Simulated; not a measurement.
# How long does r²SCAN take for SrP2?

The system is a crystal of composition SrP2. A run at the r²SCAN level (6 atoms, 8×8×4 k mesh) needed 31 s, on 1 thread of an Intel Xeon Platinum 8488C (Sapphire Rapids). Every run below took under a minute.

Starting cell: 6 atoms, space group P2_1/m, edges of 4.382, 3.951 and 8.244 Å, angles of 90°, 103° and 90°, 23.18 Å³ per atom. Relaxation of cell and atoms, computed with an electronic-structure code. Settings: plane waves to 420 eV with PAW; a 4×4×2 k mesh; no spin polarisation. PBE took 22 s on 1 thread of an Intel Xeon Platinum 8488C (Sapphire Rapids). Result: relaxed volume 23.26 Å³/atom, no gap.

Another cell: 6 atoms, space group P2_1/m, edges of 4.409, 3.682 and 8.679 Å, angles of 90°, 99.5° and 90°, 23.16 Å³ per atom. Single point with forces and stress, computed with an electronic-structure code. Settings: plane waves to 500 eV with PAW; an 8×8×4 k mesh; no spin polarisation. r²SCAN took 31 s on 1 thread of an Intel Xeon Platinum 8488C (Sapphire Rapids). Result: no gap, pressure −0.5 GPa, largest force 0.165 eV/Å.

The r²SCAN run was launched with `dft run input.yaml --threads 1 --pin off --max-ram 2560MiB --backend cpu --events-out ev --progress --plain --runs-dir out`.

Each time is the wall time of a single run on a shared host, where other jobs can slow it. The program was a development build of December 2026, and later builds may differ in speed. Results belong to these settings; their convergence is not shown here.
